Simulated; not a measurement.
# The cost of calculations on Hf31PO64

The system is a supercell of composition Hf31PO64. A run at the HSE06 level (96 atoms, 1×1×1 k mesh) finished in 72 s, on one NVIDIA H100 GPU and 4 threads of an AMD EPYC 7R13 (Zen 3), building on an earlier run.

Cell: 96 atoms, edges of 10.323, 10.425 and 10.705 Å, angles of 90°, 99.7° and 90°, 11.83 Å³ per atom. Single points with forces, computed with an electronic-structure code. Settings: spin-polarised; total moment held. Each run used one NVIDIA H100 GPU and 4 threads of an AMD EPYC 7R13 (Zen 3).
- PBE (plane waves to 420 eV with PAW (an earlier set); 2×2×2 shifted mesh; started from an earlier run; also populations, field gradients and analysis of states): 36 s; gap 1.11 eV, largest force 0.042 eV/Å, net moment 1.00 μB
- r²SCAN (plane waves to 500 eV with PAW (an earlier set); 1×1×1 mesh): 6.4 s; gap 1.90 eV, largest force 0.986 eV/Å, net moment 1.00 μB
- HSE06 (plane waves to 420 eV with PAW (an earlier set); 1×1×1 mesh; started from an earlier run; also populations, field gradients and analysis of states): 72 s; gap 2.67 eV, largest force 1.289 eV/Å, net moment 1.00 μB

No ratio to PBE is drawn for r²SCAN or HSE06, since the runs differ in settings.

Each time is the wall time of a single run on a host shared with other jobs, which makes it rough. Other jobs may have used the GPU too. The program was a development build of December 2026, and later builds may differ in speed. With spin, its times can include a search for a lower state. Gaps lie between the cell's highest filled and lowest empty level on the k mesh. The results hold for the settings shown, and need not be converged.
